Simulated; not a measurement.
# CH7ClOSi3 at 3 levels of theory: results, times and hardware

CH7ClOSi3 (SMILES O=C[SiH](Cl)[SiH2][SiH3]) has 13 atoms, and is taken here as neutral and with spin multiplicity 1. A run at the CCSD(T)/def2-SVP level (135 basis functions) took 55 s, on 2 threads of an AMD EPYC (Zen 3). Every run below took under a minute.

Neighbour distances include: Si–Cl 2.08 Å, Si–Si 2.34 to 2.35 Å, Si–C 1.93 Å, C–O 1.21 Å. Single points, run with an electronic-structure code. Each run used 2 threads of an AMD EPYC (Zen 3).

| Method | Basis | Energy (hartree) | Correlation energy (hartree) | Wall time | Notes |
| --- | --- | --- | --- | --- | --- |
| MP2 | def2-TZVPP (328 functions) | −1444.16345 | −0.94232 | 43 s | 22 frozen orbitals |
| CCSD(T) | def2-SVP (135 functions) | −1443.45599 | −0.83873 | 55 s | 22 frozen orbitals |

No ratio is drawn from the two times, since the runs differ in settings.

Another geometry was used too. Neighbour distances include: Si–Cl 2.03 Å, Si–Si 2.32 Å, Si–C 1.92 Å, C–O 1.21 Å. Single point, run with an electronic-structure code. Settings: def2-SVP (135 functions); no search from other starts. r²SCAN-D4 took 7.2 s on 2 threads of an AMD EPYC (Zen 3). Result: energy −1445.55762 hartree, HOMO–LUMO gap 3.19 eV.

The CCSD(T)/def2-SVP run was launched with `dft run input.yaml --threads 2 --pin off --max-ram 5220MiB --events-out events.jsonl --progress --plain --runs-dir runs`.

Times are wall-clock times, each measured once on a host shared with other jobs, which makes it rough. The program was a development build of December 2026, and later builds may differ in speed. Unless noted, its times include a search for a lower state from other starts. Results belong to these settings; their convergence is not shown here.
